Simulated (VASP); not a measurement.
# The cost of calculations on Nb

The system is a crystal of composition Nb. A relaxation of cell and atoms at the r²SCAN level (8 atoms, 8×8×8 k mesh) finished in 45 min in VASP, with 1 MPI rank on an AMD EPYC (Zen 5).

Starting cell: 8 atoms, space group Pm-3n, edges of 5.290 Å, angles of 90°, 18.50 Å³ per atom. Relaxations of cell and atoms, computed with VASP 6.6.1. Settings: plane waves to 600 eV with PAW (Nb_sv); no spin polarisation.

| Method | k mesh | Relaxed volume (Å³/atom) | Gap (eV) | Wall time | Hardware |
| --- | --- | --- | --- | --- | --- |
| PBEsol | 4×4×4 | 17.91 | none | 7.1 min | 1 MPI rank, Intel Xeon 6975P-C (Granite Rapids) |
| r²SCAN | 8×8×8 | 18.48 | none | 45 min | 1 MPI rank, AMD EPYC (Zen 5) |

No cost ratio is given, since the runs differ in hardware and settings. The time of r²SCAN includes a first step with PBE, which took 4.4 min.

Each step of the r²SCAN run was launched with `mpirun -np 1 vasp_std > vasp.out`.

Times are wall-clock times, each measured once on a shared host, where other jobs can slow it. Results belong to these settings; their convergence is not shown here.
